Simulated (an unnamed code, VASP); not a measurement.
# WGe at 2 levels of theory: results, times and hardware

The system is a crystal of composition WGe. A relaxation of cell and atoms at the r²SCAN level (2 atoms, 6×6×6 k mesh) needed 34 s in the unnamed code, on 1 thread of an Arm Neoverse V1.

Starting cell: 2 atoms, space group P-6m2, edges of 3.263, 3.263 and 3.178 Å, angles of 90°, 90° and 120°, 14.65 Å³ per atom. Relaxation of cell and atoms, computed with the unnamed code. Settings: plane waves to 500 eV with PAW; a 6×6×6 k mesh; no spin polarisation. r²SCAN took 34 s on 1 thread of an Arm Neoverse V1. Result: relaxed volume 15.82 Å³/atom, no gap.

Starting cell: 2 atoms, space group P-6m2, edges of 3.305, 3.305 and 3.223 Å, angles of 90°, 90° and 120°, 15.24 Å³ per atom. Relaxation of cell and atoms, computed with VASP 6.6.1. Settings: plane waves to 600 eV with PAW (Ge_d, W_sv); a 6×6×6 k mesh; no spin polarisation; PBE with 1 MPI rank on an Intel Xeon 6975P-C (Granite Rapids). Result: relaxed volume 16.09 Å³/atom, no gap.

The r²SCAN run was launched with `dft run input.yaml --threads 1 --pin off --max-ram 2560MiB --backend cpu --events-out ev --progress --plain --runs-dir out`.

Each time is the wall time of a single run on a shared host, where other jobs can slow it. The unnamed code was a development build of December 2026, and later builds may differ in speed. Results belong to these settings; their convergence is not shown here.
